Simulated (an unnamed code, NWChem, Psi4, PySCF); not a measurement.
# How long does CCSD(T) take for SO2F2?

SO2F2 has 5 atoms, and is taken here with a charge of −1 and with spin multiplicity 2. A run at the CCSD(T)/def2-SVP level (74 basis functions) took 13 s in the unnamed code, on 1 thread of an Intel Xeon Platinum 8259CL (Cascade Lake).

Neighbour distances: S–F 1.80 Å, S–O 1.47 Å. Single points, computed with the unnamed code. Settings: def2-SVP (74 functions); unrestricted. Hardware for each run: 1 thread of an Intel Xeon Platinum 8259CL (Cascade Lake).

| Method | Energy (hartree) | Correlation energy (hartree) | Wall time | Notes |
| --- | --- | --- | --- | --- |
| PBE | −747.39672 | – | 2.6 s |  |
| SVWN5 | −744.23407 | – | 1.3 s |  |
| r²SCAN | −747.71780 | – | 5.1 s |  |
| HF | −745.62322 | – | 2.3 s |  |
| B3LYP | −747.89310 | – | 4.5 s |  |
| PBE0-D4 | −747.40784 | – | 3.3 s |  |
| ωB97M-V | −747.76984 | – | 17 s |  |
| B2PLYP | −747.46654 | – | 4.5 s | 9 frozen orbitals |
| MP2 | −746.51253 | −0.88932 | 2.6 s | 9 frozen orbitals |
| RPA@PBE | −746.85820 | −1.30361 | 4.2 s | 9 frozen orbitals |
| CCSD(T) | −746.54013 | −0.91691 | 13 s | 9 frozen orbitals |

No ratio to PBE is drawn for the higher levels, because of different settings or searches for a lower state. MP2 gives 97 % of the correlation energy of CCSD(T).

Another geometry was used too. Neighbour distances: S–F 1.54 Å, S–O 1.40 Å. Single points, computed with Psi4 1.11. Settings: 6-311+G** (118 functions); unrestricted.

| Method | Energy (hartree) | Correlation energy (hartree) | Notes |
| --- | --- | --- | --- |
| PBE | −747.84674 | – | also forces |
| TPSS | −748.38412 | – | also forces |
| HF | −746.06987 | – |  |
| HSE06 | −747.89765 | – |  |
| DSD-PBEP86 | −747.45492 | – | 9 frozen orbitals; density fitting for correlation |
| MP2 | −747.04852 | −0.97864 | 9 frozen orbitals |
| MP3 | −747.01843 | −0.94856 | 9 frozen orbitals |

The highest filled level lies above zero in at least one run, where the extra charge is then held only by the finite basis.

The geometry is the same as just above. Single points, run with PySCF 2.14.0. Settings: 6-311+G** (118 functions); unrestricted. Hardware for each run: 1 thread of an Arm Neoverse V1.

| Method | Energy (hartree) | Notes |
| --- | --- | --- |
| revPBE | −748.15205 |  |
| r²SCAN | −748.16335 |  |
| PBE0 | −747.84826 |  |
| B2PLYP | −747.94231 | 9 frozen orbitals |

The highest filled level lies above zero in at least one run, where the extra charge is then held only by the finite basis.

The geometry is the same as just above. Single points, run with NWChem 7.3.0. Settings: 6-311+G** (118 functions); unrestricted.

| Method | Energy (hartree) | Correlation energy (hartree) | Notes |
| --- | --- | --- | --- |
| PBE | −747.84674 | – |  |
| r²SCAN | −748.16335 | – |  |
| HF | −746.06987 | – |  |
| B3LYP | −748.34287 | – |  |
| B2PLYP | −747.94231 | – | 9 frozen orbitals |
| MP2 | −747.04852 | −0.97864 | 9 frozen orbitals |

The highest filled level lies above zero in at least one run, where the extra charge is then held only by the finite basis.

The CCSD(T)/def2-SVP run was launched with `dft run run.yaml --threads 1 --pin off --max-ram 3480MiB --events-out events.jsonl --progress --plain --runs-dir runs`.

Times are wall-clock times, each measured once on a host shared with other jobs, which makes it rough. The times of the unnamed code are those of a development build of December 2026. Unless noted, its times include a search for a lower state from other starts. The results hold for the settings shown, and need not be converged.
